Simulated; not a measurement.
# How long does r²SCAN take for Si23C25?

The system is a supercell of composition Si23C25. A run at the r²SCAN level (48 atoms, 4×3×2 k mesh) needed 7.0 min, on 1 thread of an Arm Neoverse V1.

Starting cell: 48 atoms, edges of 6.152, 9.228 and 10.096 Å, angles of 90°, 90° and 120°, 10.34 Å³ per atom. Relaxation of the atoms, computed with an electronic-structure code. Further output: populations and field gradients. Settings: plane waves to 420 eV with PAW; a 4×3×2 k mesh; no spin polarisation. PBE took 13 min on 1 thread of an Arm Neoverse V1. Result: gap 2.35 eV.

Cell: 48 atoms, edges of 6.152, 9.228 and 10.096 Å, angles of 90°, 90° and 120°, 10.34 Å³ per atom. Its atoms' positions may differ from those above. Single point with forces, stress, populations and field gradients, run with an electronic-structure code. Settings: plane waves to 500 eV with PAW; a 4×3×2 k mesh; no spin polarisation. r²SCAN took 7.0 min on 1 thread of an Arm Neoverse V1. Result: gap 2.71 eV, pressure −4.4 GPa, largest force 0.273 eV/Å.

The r²SCAN run was launched with `dft run input.yaml --threads 1 --pin off --max-ram 3072MiB --backend cpu --events-out ev --progress --plain --runs-dir out`.

Times are wall-clock times, each measured once on a host shared with other jobs, which makes it rough. The program was a development build of December 2026, and later builds may differ in speed. Gaps lie between the cell's highest filled and lowest empty level on the k mesh. Results belong to these settings; their convergence is not shown here.
